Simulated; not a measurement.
# The cost of calculations on SiNH3S2

SiNH3S2 (SMILES N[SiH]1SS1) has 7 atoms, and is taken here as neutral and with spin multiplicity 1. A run at the CCSD(T)/def2-TZVPP level (199 basis functions) needed 53 s, on 2 threads of an Arm Neoverse V2. Every run below took under a minute.

Neighbour distances include: S–S 2.17 Å, Si–S 2.10 Å, Si–N 1.68 Å, Si–H 1.47 Å. Single points, run with an electronic-structure code. Each one ran with 2 threads of an Arm Neoverse V2.

| Method | Basis | Energy (hartree) | Correlation energy (hartree) | HOMO–LUMO gap (eV) | Dipole (D) | Wall time | Notes |
| --- | --- | --- | --- | --- | --- | --- | --- |
| BLYP-D4 | def2-TZVPP (199 functions) | −1142.55665 | – | 2.49 | – | 2.4 s |  |
| revPBE-D4 | def2-TZVPP (199 functions) | −1142.36477 | – | 2.55 | – | 2.3 s |  |
| B97M-V | def2-TZVPP (199 functions) | −1142.28236 | – | 3.08 | – | 8.5 s |  |
| r²SCAN-D4 | def2-TZVPP (199 functions) | −1142.45959 | – | 2.89 | 3.49 | 6.0 s | also forces |
| HSE06-D4 | def2-TZVPP (199 functions) | −1142.08786 | – | 3.88 | – | 3.6 s |  |
| PBE0-D4 | def2-TZVPP (199 functions) | −1142.11202 | – | 4.66 | – | 3.3 s |  |
| r²SCANh-D4 | def2-TZVPP (199 functions) | −1142.45086 | – | 3.68 | – | 6.0 s |  |
| B2PLYP | def2-TZVPP (199 functions) | −1142.14916 | – | – | – | 6.0 s | 16 frozen orbitals |
| MP2 | def2-QZVPP (357 functions) | −1141.08225 | −0.72816 | – | – | 17 s | 16 frozen orbitals |
| RPA@PBE | def2-TZVPP (199 functions) | −1141.37824 | −1.11103 | – | – | 4.5 s | 16 frozen orbitals |
| CCSD(T) | def2-TZVPP (199 functions) | −1141.06545 | −0.74563 | – | – | 53 s | 16 frozen orbitals |

On like hardware and at like settings, B2PLYP/def2-TZVPP took about 2.5 times as long as BLYP-D4/def2-TZVPP, RPA@PBE/def2-TZVPP about 1.9 times and CCSD(T)/def2-TZVPP about 22 times. No ratio to BLYP-D4/def2-TZVPP is drawn for r²SCAN-D4/def2-TZVPP or MP2/def2-QZVPP, since the runs differ in settings.

The CCSD(T)/def2-TZVPP run was launched with `dft run in.yaml --threads 2 --pin off --events-out ev --progress --plain --max-ram 4352MiB`.

Each time is the wall time of a single run on a shared host, where other jobs can slow it. The program was a development build of December 2026, and later builds may differ in speed. Unless noted, its times include a search for a lower state from other starts. Results belong to these settings; their convergence is not shown here.
